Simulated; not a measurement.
# How long does HSE06 take for MoAl31N32?

The system is a supercell of composition MoAl31N32 with a charge of −1 per cell. A run at the HSE06 level (64 atoms, 1×1×1 shifted k mesh) took 1.9 min, on 7 threads of an Arm Neoverse V2. Every run below took under five minutes.

Starting cell: 64 atoms, edges of 8.755 Å, angles of 90°, 10.49 Å³ per atom. Relaxation of the atoms, run with an electronic-structure code. Further output: populations. Settings: plane waves to 420 eV with PAW; a 1×1×1 shifted k mesh; no spin polarisation; symmetry off. PBEsol took 43 s on 7 threads of an Arm Neoverse V2. Result: gap 0.49 eV.

Cell: 64 atoms, edges of 8.755 Å, angles of 90°, 10.49 Å³ per atom. Its atoms' positions may differ from those above. Single point with forces, populations and analysis of states, run with an electronic-structure code. Settings: plane waves to 420 eV with PAW; a 1×1×1 shifted k mesh; no spin polarisation; symmetry off. HSE06 took 1.9 min on 7 threads of an Arm Neoverse V2. Result: gap 1.45 eV, largest force 0.619 eV/Å.

The forces show that the atoms are well away from equilibrium.

The HSE06 run was launched with `dft run in.yaml --threads 7 --pin off --max-ram 13300MiB --runs-dir r --events-out ev --progress --plain`.

Times are wall-clock times, each measured once on a host shared with other jobs, which makes it rough. The times of the program are those of a development build of December 2026. Gaps lie between the cell's highest filled and lowest empty level on the k mesh. The 1×1×1 mesh is coarse, and a denser one would cost more. The results hold for the settings shown, and need not be converged.
